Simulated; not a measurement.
# MoAl3: results and run times by method

The system is a crystal of composition MoAl3. A relaxation of cell and atoms at the r²SCAN level (8 atoms, 12×12×8 k mesh) took 3.9 min, on 1 thread of an Intel Xeon at 2.7 GHz. Every run below took under five minutes.

Starting cell: 8 atoms, space group P6_3/mmc, edges of 5.576, 5.576 and 4.476 Å, angles of 90°, 90° and 120°, 15.07 Å³ per atom. Relaxations of cell and atoms, run with an electronic-structure code. Settings: a 12×12×8 k mesh; no spin polarisation.
- PBE (plane waves to 420 eV with PAW): 81 s on 1 thread of an Intel Xeon Platinum 8488C (Sapphire Rapids); relaxed volume 15.22 Å³/atom, no gap
- r²SCAN (plane waves to 500 eV with PAW): 3.9 min on 1 thread of an Intel Xeon at 2.7 GHz; relaxed volume 14.92 Å³/atom, no gap

No ratio is drawn from the two times, since the runs differ in hardware and settings.

The r²SCAN run was launched with `dft run input.yaml --threads 1 --pin off --max-ram 2560MiB --backend cpu --events-out ev --progress --plain --runs-dir out`.

Each time is the wall time of a single run on a host shared with other jobs, which makes it rough. The times of the program are those of a development build of December 2026. Results belong to these settings; their convergence is not shown here.
